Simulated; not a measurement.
# C6H18InN3 at 2 levels of theory: results, times and hardware

C6H18InN3 has 28 atoms, and is taken here with a charge of +1 and with spin multiplicity 2. A run at the B2GP-PLYP/def2-TZVPD level (551 basis functions) took 21 s, on one NVIDIA H100 GPU and 4 threads of an AMD EPYC 7R13 (Zen 3).

Neighbour distances: In–N 2.02 Å, C–N 1.44 Å, C–H 1.09 to 1.10 Å. Single point with forces, run with an electronic-structure code. Settings: def2-TZVPD (551 functions); unrestricted; core potential. B2GP-PLYP (13 frozen orbitals) took 21 s on one NVIDIA H100 GPU and 4 threads of an AMD EPYC 7R13 (Zen 3). Result: energy −592.98096 hartree.

Another geometry was used too. Neighbour distances: In–N 1.98 to 2.03 Å, C–N 1.39 to 1.48 Å, C–H 1.04 to 1.22 Å. The geometry need not be a minimum. Single point with forces, run with an electronic-structure code. Settings: def2-TZVP (437 functions); restricted open-shell; core potential. r²SCAN50 took 10 s on one NVIDIA H100 GPU and 4 threads of an AMD EPYC 7R13 (Zen 3). Result: energy −593.35094 hartree.

The B2GP-PLYP/def2-TZVPD run was launched with `dft run in.yaml --threads 4 --pin off --events-out ev --progress --plain --max-ram 63488MiB --backend cuda --devices 0, --max-vram 37GiB`.

Each time is the wall time of a single run on a host shared with other jobs, which makes it rough. Other jobs may have used the GPU too. The times of the program are those of a development build of December 2026. Unless noted, its times include a search for a lower state from other starts. Results belong to these settings; their convergence is not shown here.
